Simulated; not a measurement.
# The cost of calculations on CaBr2

The system is a crystal of composition CaBr2. A run at the HSE06 level (6 atoms, 2×2×4 k mesh) took 47 s, on 4 threads of an Arm Neoverse N1. Every run below took under a minute.

Cell: 6 atoms, space group Pnnm, edges of 6.595, 6.930 and 4.339 Å, angles of 90°, 33.05 Å³ per atom. Single points with forces and stress, computed with an electronic-structure code. Settings: no spin polarisation.

| Method | Basis | k mesh | Gap (eV) | Pressure (GPa) | Largest force (eV/Å) | Wall time | Hardware | Notes |
| --- | --- | --- | --- | --- | --- | --- | --- | --- |
| PBE | PAW, 420 eV | 4×4×6 | 4.62 | 0.7 | 0.014 | 5.3 s | 4 threads, Arm Neoverse V1 | also bands on a path and fields on a grid |
| r²SCAN | PAW, 500 eV | 4×4×6 | 5.17 | 0.0 | 0.005 | 9.2 s | 4 threads, Arm Neoverse V1 | also bands on a path |
| HSE06 | PAW, 420 eV | 2×2×4 | 5.94 | 0.4 | 0.027 | 47 s | 4 threads, Arm Neoverse N1 |  |
| PBE0 | PAW, 420 eV | 2×2×4 | 6.64 | 0.3 | 0.027 | 54 s | 1 × NVIDIA H100 + 2 threads, AMD EPYC 7R13 (Zen 3) | also bands on a path and fields on a grid |

No ratio to PBE is drawn for r²SCAN, HSE06 or PBE0, since the runs differ in hardware or settings.

Starting cell: 6 atoms, space group Pnnm, edges of 6.710, 6.969 and 4.387 Å, angles of 90°, 34.19 Å³ per atom. Relaxations of cell and atoms, run with an electronic-structure code. Settings: a 4×4×6 k mesh; no spin polarisation. Each one ran with 2 threads of an AMD EPYC 7R13 (Zen 3).

| Method | Basis | Relaxed volume (Å³/atom) | Gap (eV) | Wall time | Notes |
| --- | --- | --- | --- | --- | --- |
| LDA | PAW, 420 eV | 30.04 | 4.27 | 28 s | also fields on a grid |
| r²SCAN | PAW, 500 eV | 33.05 | 5.17 | 41 s |  |

No ratio is drawn from the two times, since the runs differ in settings.

The HSE06 run was launched with `dft run input.yaml --threads 4 --pin off --max-ram 4608MiB --backend cpu --events-out ev --progress --plain --runs-dir out`.

Each time is the wall time of a single run on a shared host, where other jobs can slow it. Other jobs may have used the GPU too. The times of the program are those of a development build of December 2026. Gaps are read on the k mesh, which can miss the band edges. Results belong to these settings; their convergence is not shown here.
